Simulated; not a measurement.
# CH5InSe: results and run times by method

CH5InSe (SMILES [CH3][InH][SeH]) has 8 atoms, and is taken here as neutral and with spin multiplicity 1. A run at the CCSD(T)/def2-TZVPP level (199 basis functions) finished in 84 s, on 4 threads of an Arm Neoverse V1. Every run below took under five minutes.

Neighbour distances include: In–Se 2.52 Å, In–C 2.14 Å, In–H 1.72 Å, Se–H 1.47 Å. Single points, run with an electronic-structure code. Settings: core potential. Hardware for each run: 4 threads of an Arm Neoverse V1.

| Method | Basis | Energy (hartree) | Correlation energy (hartree) | HOMO–LUMO gap (eV) | Dipole (D) | Wall time | Notes |
| --- | --- | --- | --- | --- | --- | --- | --- |
| BLYP-D4 | def2-TZVPP (199 functions) | −2632.81538 | – | 3.64 | – | 1.7 s |  |
| revPBE-D4 | def2-TZVPP (199 functions) | −2632.69621 | – | 3.81 | – | 1.6 s |  |
| B97M-V | def2-TZVPP (199 functions) | −2632.40848 | – | 4.06 | – | 8.0 s |  |
| r²SCAN-D4 | def2-TZVPP (199 functions) | −2632.87802 | – | 4.25 | 2.24 | 3.8 s | also forces |
| HSE06-D4 | def2-TZVPP (199 functions) | −2632.51031 | – | 4.77 | – | 2.8 s |  |
| PBE0-D4 | def2-TZVPP (199 functions) | −2632.51177 | – | 5.52 | – | 2.5 s |  |
| r²SCANh-D4 | def2-TZVPP (199 functions) | −2632.86002 | – | 4.89 | – | 4.3 s |  |
| B2PLYP | def2-TZVPP (199 functions) | −2632.20712 | – | – | – | 4.4 s | 14 frozen orbitals |
| MP2 | def2-QZVPP (378 functions) | −2631.17769 | −1.25191 | – | – | 14 s | 14 frozen orbitals |
| RPA@PBE | def2-TZVPP (199 functions) | −2630.98273 | −1.15768 | – | – | 4.1 s | 14 frozen orbitals |
| CCSD(T) | def2-TZVPP (199 functions) | −2630.67106 | −0.79598 | – | – | 84 s | 14 frozen orbitals |

With matching settings and hardware, B2PLYP/def2-TZVPP took about 2.6 times as long as BLYP-D4/def2-TZVPP, RPA@PBE/def2-TZVPP about 2.4 times and CCSD(T)/def2-TZVPP about 49 times. No ratio to BLYP-D4/def2-TZVPP is drawn for r²SCAN-D4/def2-TZVPP or MP2/def2-QZVPP, since the runs differ in settings.

The CCSD(T)/def2-TZVPP run was launched with `dft run in.yaml --threads 4 --pin off --events-out ev --progress --plain --max-ram 10444MiB`.

Each time is the wall time of a single run on a host shared with other jobs, which makes it rough. The times of the program are those of a development build of December 2026. Unless noted, its times include a search for a lower state from other starts. The results hold for the settings shown, and need not be converged.
